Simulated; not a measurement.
# How long does CCSDT(Q) take for AlBCl?

AlBCl has 3 atoms, and is taken here as neutral and with spin multiplicity 6, which need not be its ground state. A run at the CCSDT(Q)/cc-pVDZ level (50 basis functions) took 2.1 min, on 1 thread of an AMD EPYC. Every run below took under five minutes.

Neighbour distances: B–Cl 1.70 Å, Al–B 1.93 Å. Single points, computed with an electronic-structure code. Settings: cc-pVDZ (50 functions). Hardware for each run: 1 thread of an AMD EPYC.

| Method | Energy (hartree) | Correlation energy (hartree) | Wall time | Notes |
| --- | --- | --- | --- | --- |
| LDA | −724.29629 | – | 18 s | unrestricted |
| PBE | −726.76448 | – | 37 s | unrestricted |
| r²SCAN | −727.07080 | – | 34 s | unrestricted |
| HF | −725.83323 | – | 10 s | unrestricted |
| B3LYP | −727.14709 | – | 26 s | unrestricted |
| PBE0 | −726.83132 | – | 13 s | unrestricted |
| ωB97M-V | −727.05184 | – | 44 s | unrestricted |
| B2PLYP | −726.81996 | – | 18 s | 11 frozen orbitals; unrestricted |
| MP2 | −726.02334 | −0.19011 | 10 s | 11 frozen orbitals; unrestricted |
| RPA@PBE | −726.18049 | −0.39613 | 35 s | 11 frozen orbitals; unrestricted |
| SC-NEVPT2(5,7) | −726.02099 | – | 90 s | frozen core; restricted open-shell |
| CCSD(T) | −726.05357 | −0.22034 | 38 s | 11 frozen orbitals; unrestricted |
| CCSDT(Q) | −726.05496 | −0.22173 | 2.1 min | 11 frozen orbitals; unrestricted |

No ratio to PBE is drawn for the higher levels, because of different settings or searches for a lower state. CCSDT(Q) lies 1.39 millihartree below CCSD(T). A busy host probably lengthened the runs of HF and CCSD(T).

The CCSDT(Q) run was launched with `dft run in.yaml --threads 1 --pin off --events-out ev --progress --plain --max-ram 2393MiB`.

Times are wall-clock times, each measured once on a host shared with other jobs, which makes it rough. The times of the program are those of a development build of December 2026. Unless noted, its times include a search for a lower state from other starts. The results hold for the settings shown, and need not be converged.
